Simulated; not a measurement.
# Ta8AlN8 at 3 levels of theory: results, times and hardware

The system is a supercell of composition Ta8AlN8. A run at the r²SCAN level (17 atoms, 4×4×4 k mesh) took 10 s, on 8 threads of an Arm Neoverse V2.

Cell: 17 atoms, edges of 6.245 Å, angles of 60°, 10.13 Å³ per atom. Single points with forces, run with an electronic-structure code. Settings: a 4×4×4 k mesh; no spin polarisation. Each run used 8 threads of an Arm Neoverse V2.
- LDA (plane waves to 420 eV with PAW (an earlier set)): 5.7 s; no gap, largest force 0.232 eV/Å
- PBEsol (plane waves to 420 eV with PAW (an earlier set)): 5.7 s; no gap, largest force 0.128 eV/Å
- r²SCAN (plane waves to 500 eV with PAW (an earlier set)): 10 s; no gap, largest force 0.457 eV/Å

No ratio to LDA is drawn for r²SCAN, since the runs differ in settings.

The r²SCAN run was launched with `dft run input.yaml --threads 8 --pin off --max-ram 19783MiB --backend cpu --events-out ev --progress --plain --runs-dir out`.

Times are wall-clock times, each measured once on a shared host, where other jobs can slow it. The program was a development build of December 2026, and later builds may differ in speed. Results belong to these settings; their convergence is not shown here.
